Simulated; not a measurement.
# In32As31: results and run times by method

The system is a supercell of composition In32As31. A run at the HSE06 level (63 atoms, 1×1×1 shifted k mesh) finished in 2.8 min, on one NVIDIA H100 GPU and 4 threads of an AMD EPYC 7R13 (Zen 3). Every run below took under five minutes.

Cell: 63 atoms, edges of 12.175 Å, angles of 90°, 28.64 Å³ per atom. Single point with forces, populations and analysis of states, computed with an electronic-structure code. Settings: plane waves to 420 eV with PAW; a 1×1×1 shifted k mesh; spin-polarised; symmetry off. HSE06 took 2.8 min on one NVIDIA H100 GPU and 4 threads of an AMD EPYC 7R13 (Zen 3). Result: largest force 0.123 eV/Å.

At one k point in this cell, the results of HSE06 may be off.

Starting cell: 63 atoms, edges of 12.175 Å, angles of 90°, 28.64 Å³ per atom. Its atoms' positions may differ from those above. Relaxation of the atoms, run with an electronic-structure code. Further output: populations and fields on a grid. Settings: plane waves to 420 eV with PAW; a 1×1×1 shifted k mesh; spin-polarised; symmetry off. PBEsol took 12 s on one NVIDIA H100 GPU and 4 threads of an AMD EPYC 7R13 (Zen 3). Result: gap 0.17 eV, net moment 1.00 μB.

The HSE06 run was launched with `dft run in.yaml --threads 4 --pin off --max-ram 61750MiB --runs-dir r --events-out ev --progress --plain --backend cuda --devices 0, --max-vram 37GiB`.

Times are wall-clock times, each measured once on a shared host, where other jobs can slow it. Other jobs may have used the GPU too. The program was a development build of December 2026, and later builds may differ in speed. With spin, its times can include a search for a lower state. Gaps lie between the cell's highest filled and lowest empty level on the k mesh. The results hold for the settings shown, and need not be converged.
